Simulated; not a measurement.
The cost of calculations on GaH5Se

GaH5Se (SMILES [GaH3-][SeH2+]) has 7 atoms, and is taken here as neutral and with spin multiplicity 3, which need not be its ground state. A run at the B2GP-PLYP/3-21G level (56 basis functions) finished in 14 s, on 1 thread of an Intel Xeon Platinum 8259CL (Cascade Lake). Every run below took under five minutes.

Neighbour distances: Ga–Se 2.71 Å, Se–H 1.47 Å, Ga–H 1.57 to 1.58 Å. Single points, run with an electronic-structure code. Settings: unrestricted.

Method     Basis                       Energy (hartree)  Wall time  Hardware                                             Notes
HF         def2-QZVPP (328 functions)  −4325.86880       91 s       2 threads, Intel Xeon 6975P-C (Granite Rapids)
B2GP-PLYP  3-21G (56 functions)        −4307.13661       14 s       1 thread, Intel Xeon Platinum 8259CL (Cascade Lake)  18 frozen orbitals

No ratio is drawn from the two times, since the runs differ in hardware and settings.

The B2GP-PLYP/3-21G run was launched with:
    dft run in.yaml --threads 1 --pin off --max-ram 2610MiB --events-out events.jsonl --progress --plain --runs-dir runs

Each time is the wall time of a single run on a shared host, where other jobs can slow it. The times of the program are those of a development build of December 2026. Unless noted, its times include a search for a lower state from other starts. The results hold for the settings shown, and need not be converged.
